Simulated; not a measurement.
# What PBEsol and r²SCAN cost for MgSi2

The system is a crystal of composition MgSi2. A relaxation of cell and atoms at the r²SCAN level (3 atoms, 6×6×6 k mesh) needed 2.1 min, on 1 thread of an Arm Neoverse V1. Every run below took under five minutes.

Starting cell: 3 atoms, space group I4/mmm, edges of 4.606 Å, angles of 125.4°, 125.4° and 80.9°, 20.86 Å³ per atom. Relaxation of cell and atoms, run with an electronic-structure code. Settings: plane waves to 500 eV with PAW; a 6×6×6 k mesh; no spin polarisation. r²SCAN took 2.1 min on 1 thread of an Arm Neoverse V1. Result: relaxed volume 17.02 Å³/atom, no gap.

Starting cell: 3 atoms, space group I4/mmm, edges of 5.077 Å, angles of 141.4°, 141.4° and 55.7°, 16.82 Å³ per atom. Relaxation of cell and atoms, run with an electronic-structure code. Settings: plane waves to 420 eV with PAW; an 18×18×18 k mesh; no spin polarisation. PBEsol took 69 s on 1 thread of an Intel Xeon Platinum 8259CL (Cascade Lake). Result: relaxed volume 16.86 Å³/atom, no gap.

The r²SCAN run was launched with `dft run input.yaml --threads 1 --pin off --max-ram 2560MiB --backend cpu --events-out ev --progress --plain --runs-dir out`.

Times are wall-clock times, each measured once on a host shared with other jobs, which makes it rough. The program was a development build of December 2026, and later builds may differ in speed. Results belong to these settings; their convergence is not shown here.
